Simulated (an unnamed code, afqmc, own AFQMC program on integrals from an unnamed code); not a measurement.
# The cost of calculations on CH2B

CH2B has 4 atoms, and is taken here as neutral and with spin multiplicity 4, which need not be its ground state. A run at the CCSDT(Q)/cc-pVTZ level (88 basis functions) needed 11 s in the unnamed code, on one NVIDIA H100 GPU and 2 threads of an AMD EPYC 7R13 (Zen 3).

Neighbour distances: B–C 1.53 Å, C–H 1.09 Å, B–H 1.20 Å. The geometry need not be a minimum. Single points, run with the unnamed code.

| Method | Basis | Energy (hartree) | Correlation energy (hartree) | Dipole (D) | Wall time | Hardware | Notes |
| --- | --- | --- | --- | --- | --- | --- | --- |
| PBE | cc-pVTZ (88 functions) | −63.84313 | – | – | 1.8 s | 1 × NVIDIA H100 + 2 threads, AMD EPYC 7R13 (Zen 3) | unrestricted |
| r²SCAN | cc-pVTZ (88 functions) | −63.90987 | – | 1.35 | 2.2 s | 1 × NVIDIA H100 + 2 threads, AMD EPYC 7R13 (Zen 3) | unrestricted; also forces |
| HF | cc-pVTZ (88 functions) | −63.57131 | – | – | 0.34 s | 1 thread, AMD EPYC 7R13 (Zen 3) | unrestricted |
| B3LYP | cc-pVTZ (88 functions) | −63.95272 | – | – | 2.0 s | 1 × NVIDIA H100 + 2 threads, AMD EPYC 7R13 (Zen 3) | unrestricted |
| HSE06 | cc-pVTZ (88 functions) | −63.85509 | – | – | 2.2 s | 1 × NVIDIA H100 + 2 threads, AMD EPYC 7R13 (Zen 3) | unrestricted |
| PBE0 | cc-pVTZ (88 functions) | −63.85959 | – | 1.40 | 2.5 s | 1 × NVIDIA H100 + 2 threads, AMD EPYC 7R13 (Zen 3) | unrestricted; also forces |
| B2PLYP | cc-pVTZ (88 functions) | −63.87918 | – | – | 2.5 s | 1 × NVIDIA H100 + 2 threads, AMD EPYC 7R13 (Zen 3) | 2 frozen orbitals; unrestricted |
| MP2 | cc-pVDZ (38 functions) | −63.69782 | −0.14103 | – | 0.15 s | 1 thread, Arm Neoverse V2 | 2 frozen orbitals; unrestricted |
| RPA@PBE | cc-pVTZ (88 functions) | −63.92589 | −0.37281 | – | 2.8 s | 1 × NVIDIA H100 + 2 threads, AMD EPYC 7R13 (Zen 3) | 2 frozen orbitals; unrestricted |
| SC-NEVPT2(5,5) | cc-pVDZ (38 functions) | −63.69672 | – | – | 0.45 s | 1 thread, Arm Neoverse V2 | frozen core; restricted open-shell |
| CCSD(T) | cc-pVTZ (88 functions) | −63.78475 | −0.21344 | – | 3.8 s | 1 × NVIDIA H100 + 2 threads, AMD EPYC 7R13 (Zen 3) | 2 frozen orbitals; unrestricted; also forces |
| CCSD(T) | def2-QZVPP (174 functions) | −63.79940 | −0.22366 | – | 13 s | 4 threads, Arm Neoverse V2 | 2 frozen orbitals; unrestricted |
| CCSDT(Q) | cc-pVTZ (88 functions) | −63.78604 | −0.21472 | – | 11 s | 1 × NVIDIA H100 + 2 threads, AMD EPYC 7R13 (Zen 3) | 2 frozen orbitals; unrestricted |

No ratio to PBE/cc-pVTZ is drawn for the higher levels, because of different hardware or settings or searches for a lower state. CCSDT(Q)/cc-pVTZ lies 1.29 millihartree below CCSD(T)/cc-pVTZ.

The geometry is the same as above. Single point, run with afqmc (an in-house AFQMC program). Settings: cc-pVDZ (38 functions); unrestricted; 9 correlated electrons; integrals made beforehand. AFQMC/HF (phaseless, with the HF trial state; statistical error 1.25 millihartree) result: energy −63.73284 hartree.

The CCSDT(Q)/cc-pVTZ run was launched with `dft run in.yaml --threads 2 --pin off --events-out ev --progress --plain --max-ram 15360MiB --backend cuda --devices 0, --max-vram 18GiB`.

Times are wall-clock times, each measured once on a host shared with other jobs, which makes it rough. Other jobs may have used the GPU too. The times of the unnamed code are those of a development build of December 2026. Unless noted, its times include a search for a lower state from other starts. Results belong to these settings; their convergence is not shown here.
